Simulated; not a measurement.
The cost of calculations on C5H3FN2

C5H3FN2 (SMILES C#Cc1nc(F)c[nH]1) has 11 atoms, and is taken here as neutral and with spin multiplicity 1. A run at the CCSD(T)/def2-SVP level (127 basis functions) finished in 55 s, on 2 threads of an Intel Xeon at 2.5 GHz (Skylake/Cascade Lake). Every run below took under a minute.

Neighbour distances include: C–F 1.32 Å, C–N 1.32 to 1.37 Å, C–C 1.21 to 1.42 Å, N–H 1.01 Å. Single points, computed with an electronic-structure code. Hardware for each run: 2 threads of an Intel Xeon at 2.5 GHz (Skylake/Cascade Lake).

Method   Basis                       Energy (hartree)  Correlation energy (hartree)  Wall time  Notes
MP2      def2-TZVPP (290 functions)  −400.90181        −1.40803                      27 s       8 frozen orbitals
CCSD(T)  def2-SVP (127 functions)    −400.23916        −1.20806                      55 s       8 frozen orbitals

No cost ratio is given, since the runs differ in settings.

Another geometry was used too. Neighbour distances include: C–F 1.33 Å, C–N 1.32 to 1.37 Å, C–C 1.20 to 1.40 Å, N–H 1.01 Å. Single point, run with an electronic-structure code. Settings: def2-SVP (127 functions); no search from other starts. r²SCAN-D4 took 4.2 s on 2 threads of an Intel Xeon at 2.5 GHz (Skylake/Cascade Lake). Result: energy −401.09222 hartree, HOMO–LUMO gap 4.19 eV.

The CCSD(T)/def2-SVP run was launched with:
    dft run input.yaml --threads 2 --pin off --max-ram 5220MiB --events-out events.jsonl --progress --plain --runs-dir runs

Each time is the wall time of a single run on a shared host, where other jobs can slow it. The program was a development build of December 2026, and later builds may differ in speed. Unless noted, its times include a search for a lower state from other starts. The results hold for the settings shown, and need not be converged.
